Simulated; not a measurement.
What PBE and CCSDT(Q) cost for C2Si

C2Si has 3 atoms, and is taken here as neutral and with spin multiplicity 3, which need not be its ground state. A run at the CCSDT(Q)/cc-pVTZ level (94 basis functions) took 25 s, on one NVIDIA H100 GPU and 2 threads of an AMD EPYC 7R13 (Zen 3). Every run below took under five minutes.

Neighbour distances: Si–C 1.84 Å, C–C 1.26 Å. Single points, run with an electronic-structure code. Settings: unrestricted.

Method    Basis                       Energy (hartree)  Correlation energy (hartree)  Wall time  Hardware                                            Notes
PBE       cc-pVTZ (94 functions)      −365.25490        –                             6.5 s      1 × NVIDIA H100 + 2 threads, AMD EPYC 7R13 (Zen 3)
r²SCAN    cc-pVTZ (94 functions)      −365.42619        –                             9.0 s      1 × NVIDIA H100 + 2 threads, AMD EPYC 7R13 (Zen 3)
HF        cc-pVTZ (94 functions)      −364.48292        –                             6.5 s      1 thread, AMD EPYC 7R13 (Zen 3)
B3LYP     cc-pVTZ (94 functions)      −365.51241        –                             8.0 s      1 × NVIDIA H100 + 2 threads, AMD EPYC 7R13 (Zen 3)
PBE0      cc-pVTZ (94 functions)      −365.27642        –                             9.0 s      1 × NVIDIA H100 + 2 threads, AMD EPYC 7R13 (Zen 3)
ωB97M-V   cc-pVTZ (94 functions)      −365.45080        –                             8.0 s      1 × NVIDIA H100 + 2 threads, AMD EPYC 7R13 (Zen 3)
B2PLYP    cc-pVTZ (94 functions)      −365.30955        –                             8.5 s      1 × NVIDIA H100 + 2 threads, AMD EPYC 7R13 (Zen 3)  7 frozen orbitals
RPA@PBE   cc-pVTZ (94 functions)      −365.05372        −0.61222                      12 s       1 × NVIDIA H100 + 2 threads, AMD EPYC 7R13 (Zen 3)  7 frozen orbitals
CCSD(T)   cc-pVTZ (94 functions)      −364.87642        −0.39349                      12 s       1 × NVIDIA H100 + 2 threads, AMD EPYC 7R13 (Zen 3)  7 frozen orbitals
CCSD(T)   def2-QZVPP (184 functions)  −364.90700        −0.41375                      69 s       4 threads, Arm Neoverse V1                          7 frozen orbitals
CCSDT(Q)  cc-pVTZ (94 functions)      −364.88099        −0.39805                      25 s       1 × NVIDIA H100 + 2 threads, AMD EPYC 7R13 (Zen 3)  7 frozen orbitals

No ratio to PBE/cc-pVTZ is drawn for the higher levels, because of different hardware or settings or searches for a lower state. CCSDT(Q)/cc-pVTZ lies 4.57 millihartree below CCSD(T)/cc-pVTZ. The T1 diagnostic reaches 0.085, so coupled cluster is less dependable here than usual. A busy host probably lengthened several of these runs.

Another geometry was used too. Neighbour distances: Si–C 1.88 Å, C–C 1.32 Å. Single points, run with an electronic-structure code. Settings: def2-TZVP (99 functions); unrestricted; no search from other starts; started from an earlier run. Each run used 4 threads of an Arm Neoverse V1.

Method  Energy (hartree)  Correlation energy (hartree)  Wall time  Notes
PBE-D4  −365.26234        –                             0.70 s
MP2     −364.82658        −0.34255                      0.50 s     7 frozen orbitals

No ratio is drawn from the two times, because of a start from an earlier run.

The CCSDT(Q)/cc-pVTZ run was launched with:
    dft run in.yaml --threads 2 --pin off --events-out ev --progress --plain --max-ram 24576MiB --backend cuda --devices 0, --max-vram 18GiB

Times are wall-clock times, each measured once on a shared host, where other jobs can slow it. Other jobs may have used the GPU too. The program was a development build of December 2026, and later builds may differ in speed. Unless noted, its times include a search for a lower state from other starts. The results hold for the settings shown, and need not be converged.
